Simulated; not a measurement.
# The cost of calculations on Li64S31

The system is a supercell of composition Li64S31 with a charge of +2 per cell. A run at the HSE06 level (95 atoms, 1×1×1 shifted k mesh) took 17 s, on one NVIDIA GB200 GPU and 8 threads of an Arm Neoverse V2.

Cell: 95 atoms, edges of 11.314 Å, angles of 90°, 15.24 Å³ per atom. Single point with forces, populations and analysis of states, computed with an electronic-structure code. Settings: plane waves to 420 eV with PAW; a 1×1×1 shifted k mesh; no spin polarisation; symmetry off. HSE06 took 17 s on one NVIDIA GB200 GPU and 8 threads of an Arm Neoverse V2. Result: gap 3.59 eV, largest force 0.045 eV/Å.

Another structure of this composition, at the start: 95 atoms, edges of 11.380 Å, angles of 90°, 15.51 Å³ per atom. Relaxation of the atoms, computed with an electronic-structure code. Settings: plane waves to 500 eV with PAW; a 1×1×1 k mesh; no spin polarisation. r²SCAN took 49 s on 4 threads of an Intel Xeon 6975P-C (Granite Rapids). Result: gap 2.77 eV.

The HSE06 run was launched with `dft run in.yaml --threads 8 --pin off --max-ram 118750MiB --runs-dir r --events-out ev --progress --plain --backend cuda --devices 0, --max-vram 170GiB`.

Times are wall-clock times, each measured once on a shared host, where other jobs can slow it. Other jobs may have used the GPU too. The times of the program are those of a development build of December 2026. Gaps lie between the cell's highest filled and lowest empty level on the k mesh. The results hold for the settings shown, and need not be converged.
